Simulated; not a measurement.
# MnNiP: results and run times by method

The system is a crystal of composition MnNiP. A run at the r²SCAN level (9 atoms, 9×9×10 k mesh) finished in 13 min, on 2 threads of an Arm Neoverse N1.

Cell: 9 atoms, space group P-62m, edges of 5.854, 5.854 and 3.464 Å, angles of 90°, 90° and 120°, 11.42 Å³ per atom. Single points with forces, stress and populations, computed with an electronic-structure code. Settings: spin-polarised.
- PBE (plane waves to 420 eV with PAW; 6×6×6 mesh): 81 s on 1 thread of an Arm Neoverse V2; no gap, pressure −0.1 GPa, largest force 0.063 eV/Å, net moment 7.03 μB
- r²SCAN (plane waves to 500 eV with PAW; 9×9×10 mesh; also Bader charges and fields on a grid): 13 min on 2 threads of an Arm Neoverse N1; no gap, pressure 5.2 GPa, largest force 0.402 eV/Å, net moment 9.45 μB

No cost ratio is given, since the runs differ in hardware and settings.

The r²SCAN run was launched with `dft run input.yaml --threads 2 --pin off --max-ram 4096MiB --backend cpu --events-out ev --progress --plain --runs-dir out`.

Times are wall-clock times, each measured once on a host shared with other jobs, which makes it rough. The program was a development build of December 2026, and later builds may differ in speed. With spin, its times can include a search for a lower state. The results hold for the settings shown, and need not be converged.
